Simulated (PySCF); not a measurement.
# C4H14BGeNO2 at 2 levels of theory: results, times and hardware

C4H14BGeNO2 (SMILES COB(C[N](C)[GeH3])OC) has 23 atoms, and is taken here as neutral and with spin multiplicity 1. An NMR calculation at the PBE0/pcSseg-1 level (247 basis functions) finished in 59 s in PySCF, on 1 thread of an Arm Neoverse V1. Every run below took under five minutes.

Neighbour distances include: Ge–N 1.84 Å, C–O 1.40 Å, B–O 1.36 Å, C–N 1.44 Å. NMR calculations, run with PySCF 2.14.0 (with in-house routines). Settings: pcSseg-1 (247 functions); density fitting.

| Method | Mean C shielding (ppm) | Mean H shielding (ppm) | HOMO–LUMO gap (eV) | Wall time | Hardware | Notes |
| --- | --- | --- | --- | --- | --- | --- |
| PBE0 | 137.2 | 27.75 | 6.98 | 59 s | 1 thread, Arm Neoverse V1 | continuum solvent, methanol |
| ωB97X-D | 137.1 | 27.99 | 10.50 | 89 s | 1 thread, Arm Neoverse V2 |  |

No cost ratio is given, since the runs differ in hardware and settings.

Each time is the wall time of a single run on a host shared with other jobs, which makes it rough. Results belong to these settings; their convergence is not shown here.
